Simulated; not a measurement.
# Timings for GePHO2: r²SCAN, CCSD(T) and more

GePHO2 (SMILES [O]1[PH]2=[Ge]1[O]2) has 5 atoms, and is taken here as neutral and with spin multiplicity 1. A run at the CCSD(T)/def2-TZVP level (153 basis functions) finished in 73 s, on 1 thread of an Arm Neoverse V1.

Neighbour distances: Ge–P 2.59 Å, Ge–O 1.84 Å, P–O 1.68 Å, P–H 1.45 Å. Single points, computed with an electronic-structure code. Each one ran with 1 thread of an Arm Neoverse V1.
- PBE0 (def2-TZVPD, 186 functions; also forces): 9.6 s; energy −2568.99839 hartree, HOMO–LUMO gap 4.65 eV, dipole 1.66 D
- CCSD(T) (def2-TZVP, 153 functions; 16 frozen orbitals): 73 s; energy −2567.43261 hartree, correlation energy −0.87867 hartree

No ratio is drawn from the two times, since the runs differ in settings.

Another geometry was used too. Neighbour distances: Ge–P 2.61 Å, Ge–O 1.85 Å, P–O 1.67 Å, P–H 1.42 Å. Single point, computed with an electronic-structure code. Settings: def2-SVP (83 functions); no search from other starts. r²SCAN-D4 took 2.5 s on 1 thread of an Arm Neoverse V1. Result: energy −2568.86125 hartree.

The CCSD(T)/def2-TZVP run was launched with `dft run input.yaml --threads 1 --pin off --max-ram 2610MiB --events-out events.jsonl --progress --plain --runs-dir runs`.

Times are wall-clock times, each measured once on a shared host, where other jobs can slow it. The program was a development build of December 2026, and later builds may differ in speed. Unless noted, its times include a search for a lower state from other starts. The results hold for the settings shown, and need not be converged.
